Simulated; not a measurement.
# Si3H4 at 3 levels of theory: results, times and hardware

Si3H4 (SMILES [Si]=[SiH][SiH3]) has 7 atoms, and is taken here as neutral and with spin multiplicity 1. A run at the PBE0/def2-TZVPD level (165 basis functions) needed 2.6 s, on 1 thread of an Intel Xeon Platinum 8375C (Ice Lake). Every run below took under ten seconds.

Neighbour distances: Si–Si 2.19 to 2.29 Å, Si–H 1.47 to 1.51 Å. Single points, run with an electronic-structure code. Each one ran with 2 threads of an Arm Neoverse V1.
- r²SCAN-D4 (def2-SVP, 74 functions; no search from other starts): 1.1 s; energy −870.41619 hartree
- HF (STO-3G, 31 functions): 0.10 s; energy −858.97551 hartree

No ratio is drawn from the two times, since the runs differ in settings.

Another geometry was used too. Neighbour distances: Si–Si 2.34 to 2.38 Å, Si–H 1.50 to 1.51 Å. Single point, run with an electronic-structure code. Settings: def2-TZVPD (165 functions); no search from other starts. PBE0 took 2.6 s on 1 thread of an Intel Xeon Platinum 8375C (Ice Lake). Result: energy −870.42445 hartree.

The PBE0/def2-TZVPD run was launched with `dft run input.yaml --threads 1 --pin off --max-ram 2610MiB --events-out events.jsonl --progress --plain --runs-dir runs`.

Times are wall-clock times, each measured once on a shared host, where other jobs can slow it. The program was a development build of December 2026, and later builds may differ in speed. Unless noted, its times include a search for a lower state from other starts. The results hold for the settings shown, and need not be converged.
